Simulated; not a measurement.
# How long does CCSD(T) take for TiS2?

TiS2 has 3 atoms, and is taken here as neutral and with spin multiplicity 1. A run at the CCSD(T)/def2-TZVPD level (140 basis functions) took 7.0 s, on 4 threads of an Arm Neoverse V1, building on an earlier run. Every run below took under ten seconds.

Neighbour distances: Ti–S 2.06 to 2.07 Å. Single points, run with an electronic-structure code. Settings: no search from other starts. Each run used 4 threads of an Arm Neoverse V1.

| Method | Basis | Energy (hartree) | Correlation energy (hartree) | HOMO–LUMO gap (eV) | Wall time | Notes |
| --- | --- | --- | --- | --- | --- | --- |
| PBE-D4 | def2-TZVP (119 functions) | −1645.38158 | – | 1.42 | 0.95 s | started from an earlier run |
| r²SCAN-D4 | def2-TZVP (119 functions) | −1645.84397 | – | 1.82 | 2.5 s | started from an earlier run |
| HF | 6-31G (53 functions) | −1643.31441 | – | 8.13 | 0.35 s |  |
| B3LYP-D4 | 6-31G (53 functions) | −1645.81262 | – | 2.78 | 0.80 s |  |
| r²SCANh-D4 | def2-TZVP (119 functions) | −1645.81899 | – | 2.59 | 2.6 s | started from an earlier run |
| ωB97X-V | def2-TZVP (119 functions) | −1645.64445 | – | 7.57 | 3.5 s | started from an earlier run |
| B2PLYP | def2-TZVP (119 functions) | −1645.50393 | – | – | 2.2 s | 15 frozen orbitals; started from an earlier run |
| MP2 | def2-TZVP (119 functions) | −1644.24676 | −0.76214 | – | 1.3 s | 15 frozen orbitals; started from an earlier run |
| RPA@PBE | def2-TZVP (119 functions) | −1644.55041 | −1.14385 | – | 1.7 s | 15 frozen orbitals; started from an earlier run |
| CCSD(T) | def2-TZVPD (140 functions) | −1644.29077 | −0.80449 | – | 7.0 s | 15 frozen orbitals; started from an earlier run |

No ratio to PBE-D4/def2-TZVP is drawn for the higher levels, because of different settings or a start from an earlier run.

The CCSD(T)/def2-TZVPD run was launched with `dft run in.yaml --threads 4 --pin off --events-out ev --progress --plain --max-ram 3916MiB`.

Times are wall-clock times, each measured once on a shared host, where other jobs can slow it. The program was a development build of December 2026, and later builds may differ in speed. Results belong to these settings; their convergence is not shown here.
